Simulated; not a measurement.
CaPdF4: results and run times by method

The system is a crystal of composition CaPdF4. A relaxation of cell and atoms at the r²SCAN+rVV10 level (6 atoms, 8×6×4 k mesh) finished in 89 s, on 2 threads of an Arm Neoverse V2. Every run below took under five minutes.

Starting cell: 6 atoms, space group P2/m, edges of 3.984, 3.847 and 6.111 Å, angles of 90°, 57.7° and 90°, 13.20 Å³ per atom. Relaxation of cell and atoms, computed with an electronic-structure code. Settings: plane waves to 500 eV with PAW; an 8×6×4 k mesh; no spin polarisation. r²SCAN+rVV10 took 89 s on 2 threads of an Arm Neoverse V2. Result: relaxed volume 13.14 Å³/atom, gap 0.11 eV.

Starting cell: 6 atoms, space group P1, edges of 3.992, 3.804 and 6.094 Å, angles of 90.6°, 57.6° and 90.8°, 13.02 Å³ per atom. Relaxation of cell and atoms, computed with an electronic-structure code. Settings: plane waves to 420 eV with PAW; a 6×4×4 k mesh; no spin polarisation. PBEsol took 2.1 min on 2 threads of an Arm Neoverse V2. Result: relaxed volume 14.04 Å³/atom, gap 1.44 eV.

The r²SCAN+rVV10 run was launched with:
    dft run input.yaml --threads 2 --pin off --max-ram 2211MiB --backend cpu --events-out ev --progress --plain --runs-dir out

Each time is the wall time of a single run on a shared host, where other jobs can slow it. The times of the program are those of a development build of December 2026. Gaps are read on the k mesh, which can miss the band edges. The results hold for the settings shown, and need not be converged.
